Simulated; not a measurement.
# The cost of calculations on CrAs

The system is a crystal of composition CrAs. A relaxation of cell and atoms at the r²SCAN level (4 atoms, 15×15×8 k mesh) needed 7.1 min, on 1 thread of an Arm Neoverse V2. Every run below took under ten minutes.

Starting cell: 4 atoms, space group P6_3/mmc, edges of 3.657, 3.657 and 5.651 Å, angles of 90°, 90° and 120°, 16.36 Å³ per atom. Relaxations of cell and atoms, run with an electronic-structure code. Further output: populations. Settings: a 15×15×8 k mesh; spin-polarised.

| Method | Basis | Relaxed volume (Å³/atom) | Gap (eV) | Net moment (μB) | Wall time | Hardware |
| --- | --- | --- | --- | --- | --- | --- |
| PBE | PAW, 420 eV | 16.18 | none | 4.91 | 2.9 min | 1 thread, Arm Neoverse V1 |
| r²SCAN | PAW, 500 eV | 17.02 | none | 6.06 | 7.1 min | 1 thread, Arm Neoverse V2 |

No ratio is drawn from the two times, since the runs differ in hardware and settings.

The r²SCAN run was launched with `dft run input.yaml --threads 1 --pin off --max-ram 2560MiB --backend cpu --events-out ev --progress --plain --runs-dir out`.

Each time is the wall time of a single run on a shared host, where other jobs can slow it. The times of the program are those of a development build of December 2026. With spin, its times can include a search for a lower state. Some runs may not have reached the lowest state. The results hold for the settings shown, and need not be converged.
